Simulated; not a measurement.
# Si2NH5F3: results and run times by method

Si2NH5F3 has 11 atoms, and is taken here as neutral and with spin multiplicity 2. A run at the CCSD(T)/def2-TZVPP level (278 basis functions) needed 10 s, on one NVIDIA H100 GPU and 4 threads of an AMD EPYC 7R13 (Zen 3).

Neighbour distances: Si–F 1.61 Å, Si–N 1.79 to 2.23 Å, Si–H 1.48 to 1.49 Å, N–H 1.01 to 1.02 Å. The geometry need not be a minimum. Single points, run with an electronic-structure code. Settings: unrestricted.

| Method | Basis | Energy (hartree) | Correlation energy (hartree) | Wall time | Hardware | Notes |
| --- | --- | --- | --- | --- | --- | --- |
| BLYP-D4 | def2-TZVPP (278 functions) | −936.59792 | – | 3.1 s | 4 threads, AMD EPYC 7R13 (Zen 3) |  |
| PBE-D4 | def2-TZVPP (278 functions) | −935.97865 | – | 3.3 s | 4 threads, AMD EPYC 7R13 (Zen 3) |  |
| B97M-V | def2-TZVPP (278 functions) | −936.35919 | – | 11 s | 4 threads, AMD EPYC 7R13 (Zen 3) |  |
| r²SCAN-D4 | def2-TZVPP (278 functions) | −936.43123 | – | 6.5 s | 4 threads, AMD EPYC 7R13 (Zen 3) |  |
| HF | STO-3G (43 functions) | −921.98557 | – | 0.25 s | 4 threads, AMD EPYC 7R13 (Zen 3) |  |
| B3LYP-D4 | def2-TZVPP (278 functions) | −936.68859 | – | 6.0 s | 4 threads, AMD EPYC 7R13 (Zen 3) |  |
| PBE0-D4 | def2-TZVPP (278 functions) | −936.03851 | – | 7.0 s | 4 threads, AMD EPYC 7R13 (Zen 3) |  |
| ωB97M-V | def2-TZVPP (278 functions) | −936.48874 | – | 15 s | 4 threads, AMD EPYC 7R13 (Zen 3) |  |
| B2PLYP | def2-TZVPP (278 functions) | −936.19026 | – | 8.5 s | 4 threads, AMD EPYC 7R13 (Zen 3) | 14 frozen orbitals |
| MP2 | def2-QZVPP (518 functions) | −935.26074 | −1.31076 | 3.8 s | 1 × NVIDIA H100 + 4 threads, AMD EPYC 7R13 (Zen 3) | 14 frozen orbitals |
| RPA@PBE | def2-TZVPP (278 functions) | −935.72771 | −1.90305 | 7.5 s | 4 threads, AMD EPYC 7R13 (Zen 3) | 14 frozen orbitals |
| CCSD(T) | def2-TZVPP (278 functions) | −935.18634 | −1.27292 | 10 s | 1 × NVIDIA H100 + 4 threads, AMD EPYC 7R13 (Zen 3) | 14 frozen orbitals |

No ratio to PBE-D4/def2-TZVPP is drawn for the higher levels, because of different hardware or settings or searches for a lower state.

Neighbour distances at the start: Si–F 1.57 to 1.58 Å, Si–N 1.78 Å, Si–H 1.48 to 1.49 Å, N–H 0.98 to 1.04 Å. No bond of normal length joins SiNH5 and SiF3, which come within 1.90 Å. Geometry optimisation, computed with an electronic-structure code. Settings: def2-TZVP (228 functions); unrestricted. PBE0-D4 took 50 s on one NVIDIA H100 GPU and 4 threads of an AMD EPYC 7R13 (Zen 3). Result: energy −936.03626 hartree, dipole 5.26 D.

The CCSD(T)/def2-TZVPP run was launched with `dft run in.yaml --threads 4 --pin off --events-out ev --progress --plain --max-ram 63488MiB --backend cuda --devices 0, --max-vram 37GiB`.

Each time is the wall time of a single run on a host shared with other jobs, which makes it rough. Other jobs may have used the GPU too. The program was a development build of December 2026, and later builds may differ in speed. Unless noted, its times include a search for a lower state from other starts. Results belong to these settings; their convergence is not shown here.
